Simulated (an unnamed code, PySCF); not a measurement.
# The cost of calculations on C4H9FGe

C4H9FGe (SMILES C=C[CH]([GeH3])CF) has 15 atoms, and is taken here as neutral and with spin multiplicity 1.

Neighbour distances include: Ge–C 2.01 Å, C–F 1.38 Å, C–C 1.32 to 1.52 Å, Ge–H 1.49 to 1.50 Å. Single points, computed with the unnamed code. Each one ran with 4 threads of an Arm Neoverse N1.

| Method | Basis | Energy (hartree) | Wall time | Notes |
| --- | --- | --- | --- | --- |
| r²SCAN-D4 | def2-SVP (147 functions) | −2334.04141 | 3.6 s | no search from other starts |
| HF | STO-3G (52 functions) | −2304.62574 | 0.34 s |  |

No cost ratio is given, since the runs differ in settings.

Neighbour distances include: Ge–C 2.01 Å, C–F 1.38 Å, C–C 1.32 to 1.52 Å, Ge–H 1.49 to 1.50 Å. TDDFT calculation with polarisability, run with PySCF 2.14.0 (with in-house routines). Settings: def2-SVPD (213 functions); density fitting; PBE0 (6 singlets and 2 triplets). Result: lowest singlet excitation 6.49 eV, HOMO–LUMO gap 7.05 eV.

The r²SCAN-D4/def2-SVP run was launched with `dft run input.yaml --threads 4 --pin off --max-ram 7830MiB --events-out events.jsonl --progress --plain --runs-dir runs`.

Each time is the wall time of a single run on a host shared with other jobs, which makes it rough. The times of the unnamed code are those of a development build of December 2026. Unless noted, its times include a search for a lower state from other starts. Results belong to these settings; their convergence is not shown here.
